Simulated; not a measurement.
# Timings for GaSiH3SeO: HF and r²SCAN

GaSiH3SeO has 7 atoms, and is taken here as neutral and with spin multiplicity 1. A run at the r²SCAN-D4/def2-SVP level (111 basis functions) took 2.1 s, on 2 threads of an Arm Neoverse V1. Every run below took under ten seconds.

Neighbour distances: Si–Se 2.11 Å, Ga–O 1.85 Å, Si–O 1.59 Å, Si–H 1.45 Å. No bond of normal length joins GaSiHSeO, H and H, which come within 0.81 Å. Single points, run with an electronic-structure code. Each one ran with 2 threads of an Arm Neoverse V1.
- r²SCAN-D4 (def2-SVP, 111 functions; no search from other starts): 2.1 s; energy −4692.23010 hartree
- HF (STO-3G, 53 functions): 2.1 s; energy −4635.56588 hartree

No cost ratio is given, since the runs differ in settings.

The r²SCAN-D4/def2-SVP run was launched with `dft run input.yaml --threads 2 --pin off --max-ram 4350MiB --events-out events.jsonl --progress --plain --runs-dir runs`.

Each time is the wall time of a single run on a host shared with other jobs, which makes it rough. The times of the program are those of a development build of December 2026. Unless noted, its times include a search for a lower state from other starts. Results belong to these settings; their convergence is not shown here.
